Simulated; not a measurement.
# The cost of calculations on RhBi

The system is a crystal of composition RhBi. A run at the r²SCAN level (2 atoms, 14×14×14 k mesh) needed 13 s, on 1 thread of an Arm Neoverse V1.

Cell: 2 atoms, space group Pm-3m, edges of 3.430 Å, angles of 90°, 20.18 Å³ per atom. Single points with forces and stress, computed with an electronic-structure code. Settings: a 14×14×14 k mesh; no spin polarisation. Each one ran with 1 thread of an Arm Neoverse V1.

| Method | Basis | Gap (eV) | Pressure (GPa) | Wall time | Notes |
| --- | --- | --- | --- | --- | --- |
| PBE | PAW, 420 eV | none | 0.0 | 19 s | also bands on a path, DOS, Bader charges, populations and fields on a grid |
| r²SCAN | PAW, 500 eV | none | −3.2 | 13 s |  |

No cost ratio is given, since the runs differ in settings.

The r²SCAN run was launched with `dft run input.yaml --threads 1 --pin off --max-ram 2560MiB --backend cpu --events-out ev --progress --plain --runs-dir out`.

Each time is the wall time of a single run on a shared host, where other jobs can slow it. The times of the program are those of a development build of December 2026. The results hold for the settings shown, and need not be converged.
